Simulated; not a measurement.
# The cost of calculations on Ga3P2

Ga3P2 has 5 atoms, and is taken here as neutral and with spin multiplicity 4, which need not be its ground state. A run at the CCSD(T)/def2-SVP level (132 basis functions) finished in 60 s, on 4 threads of an Arm Neoverse V2, building on an earlier run. Every run below took under five minutes.

Neighbour distances: Ga–Ga 2.69 Å, Ga–P 2.61 to 2.83 Å, P–P 2.06 Å. Single points, computed with an electronic-structure code. Settings: unrestricted; no search from other starts; started from an earlier run. Hardware for each run: 4 threads of an Arm Neoverse V2.

| Method | Basis | Energy (hartree) | Correlation energy (hartree) | Wall time | Notes |
| --- | --- | --- | --- | --- | --- |
| PBE-D4 | def2-TZVP (218 functions) | −6456.16556 | – | 4.9 s |  |
| r²SCAN-D4 | def2-TZVP (218 functions) | −6457.23868 | – | 18 s |  |
| HF | def2-TZVP (218 functions) | −6451.25249 | – | 12 s |  |
| PBE0-D4 | def2-TZVP (218 functions) | −6456.31658 | – | 15 s |  |
| r²SCANh-D4 | def2-TZVP (218 functions) | −6457.19980 | – | 24 s |  |
| MP2 | def2-TZVP (218 functions) | −6452.15079 | −0.89829 | 14 s | 37 frozen orbitals |
| CCSD(T) | def2-SVP (132 functions) | −6451.11625 | −0.85165 | 60 s | 37 frozen orbitals |

No ratio to PBE-D4/def2-TZVP is drawn for the higher levels, because of different settings or a start from an earlier run. ⟨S²⟩ of the unrestricted determinant reaches 3.99, against 3.75 for a pure spin state.

The CCSD(T)/def2-SVP run was launched with `dft run in.yaml --threads 4 --pin off --events-out ev --progress --plain --max-ram 4787MiB`.

Times are wall-clock times, each measured once on a host shared with other jobs, which makes it rough. The times of the program are those of a development build of December 2026. The results hold for the settings shown, and need not be converged.
